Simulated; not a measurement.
# How long does MP2 take for Al2O3?

Al2O3 has 5 atoms, and is taken here with a charge of −1 and with spin multiplicity 2. A run at the MP2/def2-TZVPD level (206 basis functions) finished in 6.0 s, on 4 threads of an Arm Neoverse V1, building on an earlier run. Every run below took under a minute.

Neighbour distances: Al–Al 2.90 Å, Al–O 1.78 to 1.85 Å, O–O 1.49 Å. Single points, computed with an electronic-structure code. Settings: def2-TZVPD (206 functions); unrestricted; no search from other starts; started from an earlier run. Each run used 4 threads of an Arm Neoverse V1.

| Method | Energy (hartree) | Correlation energy (hartree) | Wall time | Notes |
| --- | --- | --- | --- | --- |
| LDA | −707.08958 | – | 1.6 s |  |
| PBE-D4 | −710.26784 | – | 3.2 s | also forces |
| r²SCAN-D4 | −710.58933 | – | 7.0 s |  |
| PBE0-D4 | −710.27504 | – | 4.7 s |  |
| ωB97X-V | −710.56358 | – | 26 s |  |
| B2PLYP | −710.37683 | – | 6.5 s | 13 frozen orbitals |
| MP2 | −709.43415 | −0.85197 | 6.0 s | 13 frozen orbitals |

No ratio to PBE-D4 is drawn for the higher levels, since the runs differ in settings.

The MP2 run was launched with `dft run in.yaml --threads 4 --pin off --events-out ev --progress --plain --max-ram 4787MiB`.

Each time is the wall time of a single run on a shared host, where other jobs can slow it. The program was a development build of December 2026, and later builds may differ in speed. Results belong to these settings; their convergence is not shown here.
